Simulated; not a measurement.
# The cost of calculations on CH3AlBFO

CH3AlBFO has 8 atoms, and is taken here as neutral and with spin multiplicity 1. A run at the r²SCAN-D4/def2-SVP level (89 basis functions) took 2.0 s, on 1 thread of an Intel Xeon Platinum 8259CL (Cascade Lake). Every run below took under ten seconds.

Neighbour distances include: Al–F 1.66 Å, Al–O 1.65 Å, Al–C 1.97 Å, Al–B 2.56 Å. Single points, run with an electronic-structure code. Hardware for each run: 1 thread of an Intel Xeon Platinum 8259CL (Cascade Lake).

| Method | Basis | Energy (hartree) | HOMO–LUMO gap (eV) | Wall time | Notes |
| --- | --- | --- | --- | --- | --- |
| r²SCAN-D4 | def2-SVP (89 functions) | −481.93180 | 4.63 | 2.0 s | no search from other starts |
| HF | STO-3G (32 functions) | −474.39421 | – | 0.28 s |  |

No ratio is drawn from the two times, since the runs differ in settings.

The r²SCAN-D4/def2-SVP run was launched with `dft run input.yaml --threads 1 --pin off --max-ram 2610MiB --events-out events.jsonl --progress --plain --runs-dir runs`.

Times are wall-clock times, each measured once on a shared host, where other jobs can slow it. The program was a development build of December 2026, and later builds may differ in speed. Unless noted, its times include a search for a lower state from other starts. The results hold for the settings shown, and need not be converged.
